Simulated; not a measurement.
[The picture that belongs here is missing.]

The Am⁸⁰⁺ ion in the configuration [Ne] 3s2 3p3 (open shells shared over both j by 2j + 1). Method: Dirac Kohn-Sham, PBE, spin-unpolarised, spherical densities, point nucleus; computed with the in-house radial solver.

```
Z 95
configuration [Ne] 3s2 3p3
relativity Dirac
functional pbe,pbe
spin unpolarised
j_filling average
nucleus point
c 137.035999084
```

The run was one of a batch (task.json lists them), launched with:
```bash
python run_ks.py task.json out
```

The plot shows the large and small radial components of the 2p3/2 spinor.

Q: What does the plot show?

Answer: The spinor has κ = −2: the large component has l = 1 and 0 radial nodes, the small one has l = 2. The small component carries 2.8 % of the norm; ⟨r⟩ = 0.0532 bohr and the eigenvalue is −25.76 keV.

Run time: the run behind this took 0.06 s (wall time) on one thread of Intel Xeon Platinum 8375C. The host was shared with other jobs, which can slow a run.
